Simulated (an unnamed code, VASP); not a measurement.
# The cost of calculations on Si12O23

The system is a supercell of composition Si12O23 with a charge of −2 per cell. A relaxation of the atoms at the r²SCAN-D3(BJ) level (35 atoms, 2×2×2 k mesh) needed 5.1 min in the unnamed code, on 4 threads of an Intel Xeon Platinum 8488C (Sapphire Rapids).

Starting cell: 35 atoms, edges of 6.951, 6.951 and 9.208 Å, angles of 70.7°, 70.7° and 70°, 10.92 Å³ per atom. Relaxation of the atoms, run with the unnamed code. Settings: plane waves to 500 eV with PAW (an earlier set); a 2×2×2 k mesh; no spin polarisation. r²SCAN-D3(BJ) took 5.1 min on 4 threads of an Intel Xeon Platinum 8488C (Sapphire Rapids). Result: gap 3.91 eV.

Another structure of this composition: 35 atoms, edges of 7.292, 7.292 and 9.800 Å, angles of 70.4°, 70.4° and 71.2°, 12.83 Å³ per atom. Single point with forces and stress, computed with VASP 6.6.1. Settings: plane waves to 520 eV with PAW (O, Si); a 2×2×2 k mesh; no spin polarisation; PBE. Result: largest force 0.066 eV/Å.

The r²SCAN-D3(BJ) run was launched with `dft run input.yaml --threads 4 --pin off --max-ram 10240MiB --backend cpu --events-out ev --progress --plain --runs-dir out`.

Times are wall-clock times, each measured once on a host shared with other jobs, which makes it rough. The unnamed code was a development build of December 2026, and later builds may differ in speed. Gaps lie between the cell's highest filled and lowest empty level on the k mesh. The results hold for the settings shown, and need not be converged.
